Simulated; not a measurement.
# What PBE and r²SCAN cost for Y3Ga

The system is a crystal of composition Y3Ga. A relaxation of cell and atoms at the r²SCAN level (4 atoms, 10×10×10 k mesh) needed 75 s, on 1 thread of an Arm Neoverse V2.

Starting cell: 4 atoms, space group Pm-3m, edges of 4.757 Å, angles of 90°, 26.91 Å³ per atom. Relaxations of cell and atoms, computed with an electronic-structure code. Settings: a 10×10×10 k mesh; no spin polarisation. Each one ran with 1 thread of an Arm Neoverse V2.
- PBE (plane waves to 420 eV with PAW): 27 s; relaxed volume 26.66 Å³/atom, no gap
- r²SCAN (plane waves to 500 eV with PAW): 75 s; relaxed volume 26.50 Å³/atom, no gap

No ratio is drawn from the two times, since the runs differ in settings.

The r²SCAN run was launched with `dft run input.yaml --threads 1 --pin off --max-ram 3072MiB --backend cpu --events-out ev --progress --plain --runs-dir out`.

Times are wall-clock times, each measured once on a host shared with other jobs, which makes it rough. The times of the program are those of a development build of December 2026. The results hold for the settings shown, and need not be converged.
